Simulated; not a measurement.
The cost of calculations on CH8O2Si2

CH8O2Si2 (SMILES O[SiH2]C(O)[SiH3]) has 13 atoms, and is taken here as neutral and with spin multiplicity 1. A run at the CCSD(T)/def2-TZVPP level (289 basis functions) needed 4.7 min, on 4 threads of an Arm Neoverse V1. Every run below took under five minutes.

Neighbour distances include: Si–O 1.64 Å, Si–C 1.88 to 1.89 Å, C–O 1.44 Å, Si–H 1.48 to 1.49 Å. Single points, computed with an electronic-structure code. Each run used 4 threads of an Arm Neoverse V1.

Method     Basis                       Energy (hartree)  Correlation energy (hartree)  HOMO–LUMO gap (eV)  Dipole (D)  Wall time  Notes
PBE-D4     def2-TZVPP (289 functions)  −771.96526        –                             5.38                2.02        3.3 s      also forces
r²SCAN-D4  def2-TZVPP (289 functions)  −772.33044        –                             6.07                2.06        6.5 s      also forces
B3LYP-D4   def2-TZVPP (289 functions)  −772.54824        –                             7.28                2.07        6.5 s      also forces
PBE0-D4    def2-TZVPP (289 functions)  −772.03163        –                             7.75                –           4.1 s
ωB97X-V    def2-TZVPP (289 functions)  −772.33007        –                             12.17               –           11 s
B2PLYP     def2-TZVPP (289 functions)  −772.10261        –                             –                   –           7.5 s      13 frozen orbitals
MP2        def2-QZVPP (551 functions)  −771.25817        −0.97720                      –                   –           31 s       13 frozen orbitals
CCSD(T)    def2-TZVPP (289 functions)  −771.24581        −0.99245                      –                   –           4.7 min    13 frozen orbitals

On like hardware and at like settings, r²SCAN-D4/def2-TZVPP took about 2.0 times as long as PBE-D4/def2-TZVPP, and B3LYP-D4/def2-TZVPP about 2.0 times. No ratio to PBE-D4/def2-TZVPP is drawn for the other higher levels, since the runs differ in settings.

The CCSD(T)/def2-TZVPP run was launched with:
    dft run in.yaml --threads 4 --pin off --events-out ev --progress --plain --max-ram 10444MiB

Each time is the wall time of a single run on a shared host, where other jobs can slow it. The program was a development build of December 2026, and later builds may differ in speed. Unless noted, its times include a search for a lower state from other starts. Results belong to these settings; their convergence is not shown here.
